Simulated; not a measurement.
# Y17O24: results and run times by method

The system is a supercell of composition Y17O24 with a charge of +2 per cell. A run at the B3LYP level (41 atoms, 1×1×1 shifted k mesh) took 2.9 min, on 8 threads of an Arm Neoverse V1, building on an earlier run. Every run below took under five minutes.

Cell: 41 atoms, edges of 9.229 Å, angles of 109.5°, 14.76 Å³ per atom. Single points with forces, run with an electronic-structure code. Settings: plane waves to 420 eV with PAW (an earlier set); a 1×1×1 shifted k mesh; spin-polarised; total moment held. Hardware for each run: 8 threads of an Arm Neoverse V1.
- PBE: 11 s; gap 0.53 eV, largest force 8.503 eV/Å, net moment 1.00 μB
- B3LYP (started from an earlier run): 2.9 min; gap 2.06 eV, largest force 9.072 eV/Å, net moment 1.00 μB

No cost ratio is given, since the runs differ in settings. The gap is 1.53 eV wider with B3LYP than with PBE. The forces show that the atoms are well away from equilibrium.

The B3LYP run was launched with `dft run input.yaml --threads 8 --pin off --max-ram 18841MiB --backend cpu --events-out ev --progress --plain --runs-dir out`.

Times are wall-clock times, each measured once on a shared host, where other jobs can slow it. The times of the program are those of a development build of December 2026. With spin, its times can include a search for a lower state. Gaps lie between the cell's highest filled and lowest empty level on the k mesh. The 1×1×1 mesh is coarse, and a denser one would cost more. The results hold for the settings shown, and need not be converged.
